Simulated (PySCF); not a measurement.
# How long does PBE0 take for C3HCl3?

C3HCl3 (SMILES C#CC(Cl)(Cl)Cl) has 7 atoms, and is taken here as neutral and with spin multiplicity 1. An NMR calculation at the PBE0/pcSseg-1 level (128 basis functions) took 6.9 s in PySCF, on 1 thread of an Intel Xeon 6975P-C (Granite Rapids). Every run below took under a minute.

Neighbour distances: C–Cl 1.79 Å, C–C 1.20 to 1.43 Å, C–H 1.05 Å. NMR calculations, run with PySCF 2.14.0 (with in-house routines). Settings: density fitting. Hardware for each run: 1 thread of an Intel Xeon 6975P-C (Granite Rapids).
- PW91 (def2-TZVPP, 233 functions; also fields on a grid): 23 s; mean C shielding 89.5 ppm, mean H shielding 28.54 ppm, HOMO–LUMO gap 5.24 eV
- PBE0 (pcSseg-1, 128 functions; also field gradients): 6.9 s; mean C shielding 93.8 ppm, mean H shielding 28.34 ppm, HOMO–LUMO gap 7.68 eV

No ratio is drawn from the two times, since the runs differ in settings.

Times are wall-clock times, each measured once on a host shared with other jobs, which makes it rough. Results belong to these settings; their convergence is not shown here.
